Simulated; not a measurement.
# Si53Se at 3 levels of theory: results, times and hardware

The system is a supercell of composition Si53Se. A run at the HSE06 level (54 atoms, 1×1×1 shifted k mesh) took 14 s, on one NVIDIA H100 GPU and 4 threads of an AMD EPYC 7R13 (Zen 3), building on an earlier run. Every run below took under a minute.

Cell: 54 atoms, edges of 11.603 Å, angles of 60°, 20.46 Å³ per atom. Single points with forces, computed with an electronic-structure code. Settings: no spin polarisation. Each run used one NVIDIA H100 GPU and 4 threads of an AMD EPYC 7R13 (Zen 3).

| Method | Basis | k mesh | Gap (eV) | Largest force (eV/Å) | Wall time | Notes |
| --- | --- | --- | --- | --- | --- | --- |
| PBE | PAW (an earlier set), 420 eV | 2×2×2 shifted | 0.27 | 0.016 | 4.9 s | started from an earlier run; also populations and analysis of states |
| r²SCAN | PAW (an earlier set), 500 eV | 2×2×2 shifted | 0.28 | 0.044 | 4.4 s |  |
| HSE06 | PAW (an earlier set), 420 eV | 1×1×1 shifted | – | 0.354 | 14 s | started from an earlier run; also populations and analysis of states |

No ratio to PBE is drawn for r²SCAN or HSE06, since the runs differ in settings. At one k point in this cell, the results of HSE06 may be off.

Each time is the wall time of a single run on a host shared with other jobs, which makes it rough. Other jobs may have used the GPU too. The times of the program are those of a development build of December 2026. Gaps lie between the cell's highest filled and lowest empty level on the k mesh. Results belong to these settings; their convergence is not shown here.
